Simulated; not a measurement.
How long does PBE0 take for In7P7H20?

In7P7H20 has 34 atoms, and is taken here with a charge of −1 and with spin multiplicity 2. A run at the PBE0-D4/def2-TZVP level (729 basis functions) finished in 32 s, on one NVIDIA H100 GPU and 2 threads of an AMD EPYC 7R13 (Zen 3). Every run below took under a minute.

Neighbour distances: In–P 2.55 to 2.70 Å, In–H 1.73 to 1.74 Å, P–H 1.43 to 1.44 Å. Single points, computed with an electronic-structure code. Settings: def2-TZVP (729 functions); unrestricted; no search from other starts; density fitting; core potential. Each run used one NVIDIA H100 GPU and 2 threads of an AMD EPYC 7R13 (Zen 3).

Method   Energy (hartree)  Wall time  Notes
PBE-D4   −3731.69999       24 s       started from an earlier run
PBE0-D4  −3731.91582       32 s

No cost ratio is given, since the runs differ in settings. The highest filled level lies above zero in at least one run, where the extra charge is then held only by the finite basis.

The PBE0-D4 run was launched with:
    dft run in.yaml --threads 2 --pin off --events-out ev --progress --plain --max-ram 32768MiB --backend cuda --devices 0, --max-vram 18GiB

Each time is the wall time of a single run on a host shared with other jobs, which makes it rough. Other jobs may have used the GPU too. The times of the program are those of a development build of December 2026. The results hold for the settings shown, and need not be converged.
